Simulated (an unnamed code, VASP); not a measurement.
# RbK2Cl3 at 2 levels of theory: results, times and hardware

The system is a crystal of composition RbK2Cl3. A relaxation of cell and atoms at the r²SCAN+rVV10 level (6 atoms, 6×6×4 k mesh) needed 3.0 min in the unnamed code, on 2 threads of an Arm Neoverse N1.

Starting cell: 6 atoms, space group P-6m2, edges of 5.340, 5.340 and 8.053 Å, angles of 90°, 90° and 120°, 33.15 Å³ per atom. Relaxation of cell and atoms, computed with the unnamed code. Settings: plane waves to 500 eV with PAW; a 6×6×4 k mesh; no spin polarisation. r²SCAN+rVV10 took 3.0 min on 2 threads of an Arm Neoverse N1. Result: relaxed volume 31.19 Å³/atom, gap 1.41 eV.

The cell is the same as at the start above. Single point with forces and stress, run with VASP 6.6.1. Settings: plane waves to 500 eV with PAW (Cl, K_sv, Rb_sv); a 6×6×2 k mesh; no spin polarisation; PBEsol with 1 MPI rank on an Intel Xeon. Result: gap 0.79 eV, pressure 0.0 GPa, largest force 0.021 eV/Å.

The r²SCAN+rVV10 run was launched with `dft run input.yaml --threads 2 --pin off --max-ram 2211MiB --backend cpu --events-out ev --progress --plain --runs-dir out`.

Each time is the wall time of a single run on a shared host, where other jobs can slow it. The unnamed code was a development build of December 2026, and later builds may differ in speed. Gaps are read on the k mesh, which can miss the band edges. Results belong to these settings; their convergence is not shown here.
